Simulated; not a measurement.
# What HF and r²SCAN cost for CH5AlOS

CH5AlOS (SMILES [OH][AlH-]1[CH2][SH+]1) has 9 atoms, and is taken here as neutral and with spin multiplicity 1. A run at the r²SCAN-D4/def2-SVP level (89 basis functions) took 8.3 s, on 1 thread of an Intel Xeon at 2.5 GHz (Skylake/Cascade Lake).

Neighbour distances include: Al–S 2.48 Å, C–S 1.88 Å, Al–O 1.63 Å, Al–C 2.00 Å. Single points, run with an electronic-structure code. Each run used 1 thread of an Intel Xeon at 2.5 GHz (Skylake/Cascade Lake).

| Method | Basis | Energy (hartree) | Wall time | Notes |
| --- | --- | --- | --- | --- |
| r²SCAN-D4 | def2-SVP (89 functions) | −756.59503 | 8.3 s | no search from other starts |
| HF | STO-3G (33 functions) | −746.33666 | 3.6 s |  |

No cost ratio is given, since the runs differ in settings. A busy host probably lengthened the runs of r²SCAN-D4/def2-SVP and HF/STO-3G.

The r²SCAN-D4/def2-SVP run was launched with `dft run input.yaml --threads 1 --pin off --max-ram 2610MiB --events-out events.jsonl --progress --plain --runs-dir runs`.

Each time is the wall time of a single run on a shared host, where other jobs can slow it. The times of the program are those of a development build of December 2026. Unless noted, its times include a search for a lower state from other starts. Results belong to these settings; their convergence is not shown here.
